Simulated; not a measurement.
# The cost of calculations on Ti2As2S

The system is a crystal of composition Ti2As2S. A run at the r²SCAN level (5 atoms, 12×12×12 k mesh) took 2.1 min, on 1 thread of an Intel Xeon at 2.5 GHz (Skylake/Cascade Lake).

Cell: 5 atoms, space group R-3m, edges of 8.635 Å, angles of 23°, 17.20 Å³ per atom. Single points with forces and stress, run with an electronic-structure code. Settings: a 12×12×12 k mesh; no spin polarisation. Hardware for each run: 1 thread of an Intel Xeon at 2.5 GHz (Skylake/Cascade Lake).

| Method | Basis | Gap (eV) | Pressure (GPa) | Largest force (eV/Å) | Wall time | Notes |
| --- | --- | --- | --- | --- | --- | --- |
| PBE | PAW, 420 eV | none | 0.0 | 0.001 | 4.2 min | also bands on a path, DOS, Bader charges, populations and fields on a grid |
| r²SCAN | PAW, 500 eV | none | −0.8 | 0.358 | 2.1 min |  |

No cost ratio is given, since the runs differ in settings.

The r²SCAN run was launched with `dft run input.yaml --threads 1 --pin off --max-ram 2560MiB --backend cpu --events-out ev --progress --plain --runs-dir out`.

Each time is the wall time of a single run on a shared host, where other jobs can slow it. The times of the program are those of a development build of December 2026. The results hold for the settings shown, and need not be converged.
